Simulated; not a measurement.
# CH3AgNNa: results and run times by method

CH3AgNNa has 7 atoms, and is taken here as neutral and with spin multiplicity 1. A run at the r²SCAN-D4/def2-SVP level (89 basis functions) finished in 2.3 s, on 2 threads of an Arm Neoverse V1. Every run below took under ten seconds.

Neighbour distances include: Na–Ag 2.76 Å, Ag–N 2.10 Å, Ag–C 2.10 Å, C–N 1.18 Å. Single points, run with an electronic-structure code. Each one ran with 2 threads of an Arm Neoverse V1.

| Method | Basis | Energy (hartree) | Wall time | Notes |
| --- | --- | --- | --- | --- |
| r²SCAN-D4 | def2-SVP (89 functions) | −403.68070 | 2.3 s | no search from other starts; core potential |
| HF | STO-3G (49 functions) | −5399.28374 | 0.42 s |  |

No ratio is drawn from the two times, since the runs differ in settings.

The r²SCAN-D4/def2-SVP run was launched with `dft run input.yaml --threads 2 --pin off --max-ram 4350MiB --events-out events.jsonl --progress --plain --runs-dir runs`.

Each time is the wall time of a single run on a shared host, where other jobs can slow it. The program was a development build of December 2026, and later builds may differ in speed. Unless noted, its times include a search for a lower state from other starts. The results hold for the settings shown, and need not be converged.
